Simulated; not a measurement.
How long does CCSD(T) take for BSiH3SO?

BSiH3SO has 7 atoms, and is taken here as neutral and with spin multiplicity 1. A run at the CCSD(T)/def2-TZVPP level (188 basis functions) took 14 s, on 2 threads of an Intel Xeon 6975P-C (Granite Rapids).

Neighbour distances include: Si–S 2.13 Å, Si–O 1.68 Å, B–S 1.85 Å, B–Si 2.25 Å. Single points, computed with an electronic-structure code. Each one ran with 2 threads of an Intel Xeon 6975P-C (Granite Rapids).

Method     Basis                       Energy (hartree)  Correlation energy (hartree)  HOMO–LUMO gap (eV)  Dipole (D)  Wall time  Notes
LDA        def2-TZVPP (188 functions)  −786.38902        –                             5.17                –           0.70 s
BLYP-D4    def2-TZVPP (188 functions)  −789.72740        –                             5.25                –           1.2 s
B97M-V     def2-TZVPP (188 functions)  −789.56358        –                             5.91                –           4.4 s
r²SCAN-D4  def2-TZVPP (188 functions)  −789.64363        –                             5.94                1.22        2.4 s      also forces
HSE06-D4   def2-TZVPP (188 functions)  −789.35608        –                             6.60                –           1.6 s
PBE0-D4    def2-TZVPP (188 functions)  −789.37542        –                             7.38                –           1.4 s
ωB97X-V    def2-TZVPP (188 functions)  −789.61068        –                             11.77               –           4.0 s
PBE-QIDH   def2-TZVPP (188 functions)  −789.18788        –                             –                   –           2.8 s      12 frozen orbitals
MP2        def2-QZVPP (344 functions)  −788.64504        −0.66794                      –                   –           9.0 s      12 frozen orbitals
RPA@PBE    def2-TZVPP (188 functions)  −788.92927        −1.03084                      –                   –           2.4 s      12 frozen orbitals
CCSD(T)    def2-TZVPP (188 functions)  −788.63150        −0.67952                      –                   –           14 s       12 frozen orbitals

On like hardware and at like settings, PBE-QIDH/def2-TZVPP took about 2.2 times as long as BLYP-D4/def2-TZVPP, RPA@PBE/def2-TZVPP about 1.9 times and CCSD(T)/def2-TZVPP about 11 times. No ratio to BLYP-D4/def2-TZVPP is drawn for r²SCAN-D4/def2-TZVPP or MP2/def2-QZVPP, since the runs differ in settings.

The CCSD(T)/def2-TZVPP run was launched with:
    dft run in.yaml --threads 2 --pin off --events-out ev --progress --plain --max-ram 4352MiB

Each time is the wall time of a single run on a shared host, where other jobs can slow it. The times of the program are those of a development build of December 2026. Unless noted, its times include a search for a lower state from other starts. Results belong to these settings; their convergence is not shown here.
